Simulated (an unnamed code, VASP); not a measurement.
Mg4Se3S at 2 levels of theory: results, times and hardware

The system is a crystal of composition Mg4Se3S. A relaxation of cell and atoms at the r²SCAN+rVV10 level (8 atoms, 6×6×2 k mesh) took 1.9 min in the unnamed code, on 4 threads of an Arm Neoverse V1.

Starting cell: 8 atoms, space group Pmm2, edges of 3.718, 3.687 and 13.111 Å, angles of 90°, 22.47 Å³ per atom. Relaxation of cell and atoms, run with the unnamed code. Settings: plane waves to 500 eV with PAW; a 6×6×2 k mesh; no spin polarisation. r²SCAN+rVV10 took 1.9 min on 4 threads of an Arm Neoverse V1. Result: relaxed volume 22.36 Å³/atom, gap 2.78 eV.

The cell is the same as at the start above. Single point with forces and stress, computed with VASP 6.6.1. Settings: plane waves to 600 eV with PAW (Mg, S, Se); a 6×6×2 k mesh; no spin polarisation; PBEsol. Result: gap 2.13 eV, pressure 0.0 GPa, largest force 0.013 eV/Å.

The r²SCAN+rVV10 run was launched with:
    dft run input.yaml --threads 4 --pin off --max-ram 4608MiB --backend cpu --events-out ev --progress --plain --runs-dir out

Times are wall-clock times, each measured once on a host shared with other jobs, which makes it rough. The times of the unnamed code are those of a development build of December 2026. Gaps are read on the k mesh, which can miss the band edges. Results belong to these settings; their convergence is not shown here.
